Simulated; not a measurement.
# The cost of calculations on GeHBr

GeHBr has 3 atoms, and is taken here with a charge of +1 and with spin multiplicity 4, which need not be its ground state. A run at the CCSDTQ/cc-pVDZ level (59 basis functions) needed 81 s, on one NVIDIA H100 GPU and 2 threads of an AMD EPYC 7R13 (Zen 3). Every run below took under five minutes.

Neighbour distances: Ge–Br 2.30 Å, Ge–H 1.56 Å. Single points, computed with an electronic-structure code. Settings: unrestricted.

| Method | Basis | Energy (hartree) | Correlation energy (hartree) | Wall time | Hardware | Notes |
| --- | --- | --- | --- | --- | --- | --- |
| BLYP | cc-pVTZ (100 functions) | −4651.47456 | – | 13 s | 1 thread, AMD EPYC 7R13 (Zen 3) |  |
| PBE | cc-pVTZ (100 functions) | −4650.68534 | – | 14 s | 1 thread, AMD EPYC 7R13 (Zen 3) |  |
| r²SCAN | cc-pVTZ (100 functions) | −4651.36414 | – | 42 s | 1 thread, AMD EPYC 7R13 (Zen 3) |  |
| HF | cc-pVTZ (100 functions) | −4648.06604 | – | 11 s | 1 thread, AMD EPYC 7R13 (Zen 3) |  |
| B3LYP | cc-pVTZ (100 functions) | −4651.46126 | – | 15 s | 1 thread, AMD EPYC 7R13 (Zen 3) |  |
| PBE0 | cc-pVTZ (100 functions) | −4650.83023 | – | 15 s | 1 thread, AMD EPYC 7R13 (Zen 3) |  |
| ωB97M-V | cc-pVTZ (100 functions) | −4651.12763 | – | 50 s | 1 thread, AMD EPYC 7R13 (Zen 3) |  |
| B2PLYP | cc-pVTZ (100 functions) | −4650.55759 | – | 22 s | 1 thread, AMD EPYC 7R13 (Zen 3) | 28 frozen orbitals |
| RPA@PBE | cc-pVTZ (100 functions) | −4648.41923 | −0.39448 | 20 s | 1 thread, AMD EPYC 7R13 (Zen 3) | 28 frozen orbitals |
| CCSD(T) | cc-pVTZ (100 functions) | −4648.30075 | −0.23471 | 56 s | 1 thread, AMD EPYC 7R13 (Zen 3) | 28 frozen orbitals |
| CCSDT(Q) | cc-pVTZ (100 functions) | −4648.30227 | −0.23623 | 16 s | 1 × NVIDIA H100 + 2 threads, AMD EPYC 7R13 (Zen 3) | 28 frozen orbitals |
| CCSDTQ | cc-pVDZ (59 functions) | −4648.08816 | −0.17598 | 81 s | 1 × NVIDIA H100 + 2 threads, AMD EPYC 7R13 (Zen 3) | 28 frozen orbitals |

No ratio to PBE/cc-pVTZ is drawn for the higher levels, because of different hardware or settings or searches for a lower state. CCSDT(Q)/cc-pVTZ lies 1.52 millihartree below CCSD(T)/cc-pVTZ.

The CCSDTQ/cc-pVDZ run was launched with `dft run in.yaml --threads 2 --pin off --events-out ev --progress --plain --max-ram 24576MiB --backend cuda --devices 0, --max-vram 18GiB`.

Times are wall-clock times, each measured once on a shared host, where other jobs can slow it. Other jobs may have used the GPU too. The times of the program are those of a development build of December 2026. Unless noted, its times include a search for a lower state from other starts. The results hold for the settings shown, and need not be converged.
